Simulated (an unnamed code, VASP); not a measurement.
CH14O8: results and run times by method

The system is a disordered cell of composition CH14O8. A relaxation of the atoms at the r²SCAN-D3(BJ) level (23 atoms, 1×1×1 k mesh) needed 77 s in the unnamed code, on 1 thread of an Intel Xeon 6975P-C (Granite Rapids).

Starting cell: 23 atoms, edges of 6.240 Å, angles of 90°, 10.57 Å³ per atom. Relaxation of the atoms, computed with the unnamed code. Settings: plane waves to 500 eV with PAW; a 1×1×1 k mesh; no spin polarisation. r²SCAN-D3(BJ) took 77 s on 1 thread of an Intel Xeon 6975P-C (Granite Rapids). Result: gap 5.53 eV.

Cell: 23 atoms, edges of 6.240 Å, angles of 90°, 10.57 Å³ per atom. Its atoms' positions may differ from those above. Single point with forces, stress and fields on a grid, computed with VASP 6.6.1. Settings: plane waves to 1000 eV with PAW (C_h, H_h, O_h); a 1×1×1 k mesh; no spin polarisation. PBE result: pressure 0.2 GPa, largest force 0.323 eV/Å.

The r²SCAN-D3(BJ) run was launched with:
    dft run input.yaml --threads 1 --pin off --max-ram 3072MiB --backend cpu --events-out ev --progress --plain --runs-dir out

Each time is the wall time of a single run on a shared host, where other jobs can slow it. The unnamed code was a development build of December 2026, and later builds may differ in speed. Gaps lie between the cell's highest filled and lowest empty level on the k mesh. The 1×1×1 mesh is coarse, and a denser one would cost more. Results belong to these settings; their convergence is not shown here.
